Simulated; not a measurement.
# How long does r²SCAN take for LaBiO3?

The system is a crystal of composition LaBiO3. A run at the r²SCAN level (10 atoms, 6×6×6 k mesh) needed 2.7 min, on 2 threads of an AMD EPYC (Zen 3). Every run below took under five minutes.

Cell: 10 atoms, space group R3c, edges of 6.272 Å, angles of 60°, 17.44 Å³ per atom. Single points with forces, stress, Bader charges and fields on a grid, computed with an electronic-structure code. Settings: a 6×6×6 k mesh; no spin polarisation.
- PBE (plane waves to 420 eV with PAW): 3.0 min on 1 thread of an Arm Neoverse N1; gap 3.08 eV, pressure 0.0 GPa, largest force 0.126 eV/Å
- r²SCAN (plane waves to 500 eV with PAW): 2.7 min on 2 threads of an AMD EPYC (Zen 3); gap 3.40 eV, pressure −2.4 GPa, largest force 0.410 eV/Å

No cost ratio is given, since the runs differ in hardware and settings.

Starting cell: 10 atoms, space group R3c, edges of 6.117 Å, angles of 61.4°, 16.67 Å³ per atom. Relaxation of cell and atoms, run with an electronic-structure code. Settings: plane waves to 500 eV with PAW; a 4×4×4 k mesh; no spin polarisation. r²SCAN+rVV10 took 73 s on 4 threads of an Arm Neoverse V2. Result: relaxed volume 16.59 Å³/atom, gap 3.68 eV.

The r²SCAN run was launched with `dft run input.yaml --threads 2 --pin off --max-ram 4096MiB --backend cpu --events-out ev --progress --plain --runs-dir out`.

Times are wall-clock times, each measured once on a shared host, where other jobs can slow it. The times of the program are those of a development build of December 2026. Gaps are read on the k mesh, which can miss the band edges. Results belong to these settings; their convergence is not shown here.
